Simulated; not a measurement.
# CHBF2O at 2 levels of theory: results, times and hardware

CHBF2O has 6 atoms, and is taken here with a charge of −1 and with spin multiplicity 2. A run at the PBE0/def2-TZVPD level (203 basis functions) finished in 7.2 s, on 2 threads of an Intel Xeon at 2.5 GHz (Skylake/Cascade Lake). Every run below took under ten seconds.

Neighbour distances: C–O 1.21 Å, B–F 1.31 to 1.32 Å, B–C 1.60 Å, C–H 1.11 Å. Single point, computed with an electronic-structure code. Settings: def2-TZVPD (203 functions); unrestricted; no search from other starts. PBE0 took 7.2 s on 2 threads of an Intel Xeon at 2.5 GHz (Skylake/Cascade Lake). Result: energy −338.38008 hartree.

Another geometry was used too. Neighbour distances: C–O 1.20 Å, B–F 1.31 Å, B–C 1.61 Å, C–H 1.11 Å. Single point with forces, computed with an electronic-structure code. Settings: def2-TZVP (161 functions); unrestricted; density fitting. revPBE0-D3(BJ)-ATM took 1.4 s on 2 threads of an AMD EPYC 9R45 (Zen 5). Result: energy −338.55949 hartree.

The PBE0/def2-TZVPD run was launched with `dft run input.yaml --threads 2 --pin off --max-ram 4350MiB --events-out events.jsonl --progress --plain --runs-dir runs`.

Each time is the wall time of a single run on a shared host, where other jobs can slow it. The program was a development build of December 2026, and later builds may differ in speed. Unless noted, its times include a search for a lower state from other starts. The results hold for the settings shown, and need not be converged.
